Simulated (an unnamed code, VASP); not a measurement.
The cost of calculations on B2SbAs

The system is a crystal of composition B2SbAs. A run at the HSE06 level (8 atoms, 4×4×4 k mesh) needed 3.5 min in the unnamed code, on 4 threads of an Intel Xeon Platinum 8259CL (Cascade Lake).

Cell: 8 atoms, space group I-42d, edges of 6.130 Å, angles of 131.6°, 131.6° and 70.8°, 15.76 Å³ per atom. Single points with forces, stress and bands on a path, computed with the unnamed code. Settings: no spin polarisation. Each one ran with 4 threads of an Intel Xeon Platinum 8259CL (Cascade Lake).

Method  Basis        k mesh  Gap (eV)  Pressure (GPa)  Largest force (eV/Å)  Wall time  Notes
PBE     PAW, 420 eV  8×8×8   0.96      1.7             0.006                 17 s       also fields on a grid
r²SCAN  PAW, 500 eV  8×8×8   1.11      0.0             0.000                 18 s
HSE06   PAW, 420 eV  4×4×4   1.55      −1.4            0.032                 3.5 min
PBE0    PAW, 420 eV  4×4×4   2.21      −1.5            0.039                 4.3 min    also fields on a grid

No ratio to PBE is drawn for r²SCAN, HSE06 or PBE0, since the runs differ in settings.

Starting cell: 8 atoms, space group I-42d, edges of 6.159 Å, angles of 131.6°, 131.6° and 70.8°, 15.98 Å³ per atom. Relaxation of cell and atoms, run with VASP 6.6.1. Settings: plane waves to 550 eV with PAW (As, B, Sb); a 6×6×6 k mesh; no spin polarisation; r²SCAN. Result: relaxed volume 15.81 Å³/atom, gap 1.10 eV.

r²SCAN includes a first relaxation with PBE.

The HSE06 run was launched with:
    dft run input.yaml --threads 4 --pin off --max-ram 6451MiB --backend cpu --events-out ev --progress --plain --runs-dir out

Times are wall-clock times, each measured once on a shared host, where other jobs can slow it. The times of the unnamed code are those of a development build of December 2026. Gaps are read on the k mesh, which can miss the band edges. Results belong to these settings; their convergence is not shown here.
